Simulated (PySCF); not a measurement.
# How long does CCSD(T) take for CH3I2InO?

CH3I2InO has 8 atoms, and is taken here as neutral and with spin multiplicity 1. A run at the CCSD(T)/def2-SVP level (121 basis functions) needed 2.6 min in PySCF, on 2 threads of an Intel Xeon 6975P-C (Granite Rapids).

Neighbour distances: In–I 2.62 to 2.64 Å, In–O 1.96 Å, C–O 1.41 Å, C–H 1.10 Å. Single points, run with PySCF 2.14.0. Settings: density fitting; core potential. Each run used 2 threads of an Intel Xeon 6975P-C (Granite Rapids).

| Method | Basis | Energy (hartree) | Correlation energy (hartree) | HOMO–LUMO gap (eV) | Dipole (D) | Wall time | Notes |
| --- | --- | --- | --- | --- | --- | --- | --- |
| PBE-D4 | def2-TZVPP (254 functions) | −900.70332 | – | 3.04 | 0.74 | 24 s |  |
| SVWN5 | def2-TZVPP (254 functions) | −898.82509 | – | 2.91 | 0.82 | 20 s |  |
| r²SCAN-D4 | def2-TZVPP (254 functions) | −901.09855 | – | 3.50 | 0.76 | 37 s |  |
| B3LYP-D4 | def2-TZVPP (254 functions) | −901.12363 | – | 4.70 | 0.73 | 19 s |  |
| PBE0-D4 | def2-TZVPP (254 functions) | −900.75760 | – | 5.22 | 0.71 | 18 s |  |
| ωB97M-V | def2-TZVPP (254 functions) | −900.72143 | – | 9.15 | 0.70 | 83 s |  |
| PBE-QIDH | def2-TZVPP (254 functions) | −900.22713 | – | – | – | 19 s | 14 frozen orbitals |
| MP2 | def2-TZVPP (254 functions) | −898.85940 | −1.67669 | – | – | 6.9 s | 14 frozen orbitals |
| CCSD(T) | def2-SVP (121 functions) | −897.71411 | −0.69682 | – | – | 2.6 min | 14 frozen orbitals |

With matching settings and hardware, ωB97M-V/def2-TZVPP took about 3.4 times as long as PBE-D4/def2-TZVPP, PBE-QIDH/def2-TZVPP about 0.77 times and MP2/def2-TZVPP about 0.28 times. A ratio under one can come from fewer iterations or a quieter host. No ratio to PBE-D4/def2-TZVPP is drawn for CCSD(T)/def2-SVP, since the runs differ in settings.

The CCSD(T)/def2-SVP run was launched with `python input.py`.

Each time is the wall time of a single run on a shared host, where other jobs can slow it. Results belong to these settings; their convergence is not shown here.
